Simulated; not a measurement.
# The cost of calculations on SnSi2S

SnSi2S (SMILES [Si]=[Si]1[S+]=[Sn]1) has 4 atoms, and is taken here with a charge of +1 and with spin multiplicity 2. A run at the r²SCAN-D4/def2-SVP level (80 basis functions) took 8.4 s, on 1 thread of an Arm Neoverse V2. Every run below took under a minute.

Neighbour distances: Sn–S 2.38 Å, Sn–Si 2.73 Å, Si–S 2.42 Å, Si–Si 2.27 Å. Single points, computed with an electronic-structure code. Settings: unrestricted. Hardware for each run: 1 thread of an Arm Neoverse V2.
- r²SCAN-D4 (def2-SVP, 80 functions; no search from other starts; core potential): 8.4 s; energy −1190.89748 hartree
- HF (STO-3G, 54 functions): 11 s; energy −6927.46912 hartree

No ratio is drawn from the two times, since the runs differ in settings.

The r²SCAN-D4/def2-SVP run was launched with `dft run input.yaml --threads 1 --pin off --max-ram 2610MiB --events-out events.jsonl --progress --plain --runs-dir runs`.

Times are wall-clock times, each measured once on a shared host, where other jobs can slow it. The program was a development build of December 2026, and later builds may differ in speed. Unless noted, its times include a search for a lower state from other starts. The results hold for the settings shown, and need not be converged.
